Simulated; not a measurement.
# Si3H6BrF: results and run times by method

Si3H6BrF (SMILES F[SiH2][SiH]([SiH3])Br) has 11 atoms, and is taken here as neutral and with spin multiplicity 1. A run at the CCSD(T)/def2-SVP level (130 basis functions) took 15 s, on 2 threads of an Intel Xeon Platinum 8488C (Sapphire Rapids). Every run below took under a minute.

Neighbour distances: Si–Br 2.27 Å, Si–Si 2.36 Å, Si–F 1.64 Å, Si–H 1.49 Å. Single points, computed with an electronic-structure code. Each one ran with 2 threads of an Intel Xeon Platinum 8488C (Sapphire Rapids).

| Method | Basis | Energy (hartree) | Correlation energy (hartree) | Wall time | Notes |
| --- | --- | --- | --- | --- | --- |
| MP2 | def2-TZVPP (289 functions) | −3543.22479 | −0.89174 | 9.0 s | 25 frozen orbitals |
| CCSD(T) | def2-SVP (130 functions) | −3542.35621 | −0.78353 | 15 s | 25 frozen orbitals |

No cost ratio is given, since the runs differ in settings.

Another geometry was used too. Neighbour distances: Si–Br 2.27 Å, Si–Si 2.31 to 2.33 Å, Si–F 1.62 Å, Si–H 1.46 to 1.47 Å. Single point, computed with an electronic-structure code. Settings: def2-SVP (130 functions); no search from other starts. r²SCAN-D4 took 1.9 s on 2 threads of an Intel Xeon Platinum 8488C (Sapphire Rapids). Result: energy −3545.37439 hartree, HOMO–LUMO gap 4.85 eV.

The CCSD(T)/def2-SVP run was launched with `dft run input.yaml --threads 2 --pin off --max-ram 5220MiB --events-out events.jsonl --progress --plain --runs-dir runs`.

Each time is the wall time of a single run on a host shared with other jobs, which makes it rough. The program was a development build of December 2026, and later builds may differ in speed. Unless noted, its times include a search for a lower state from other starts. Results belong to these settings; their convergence is not shown here.
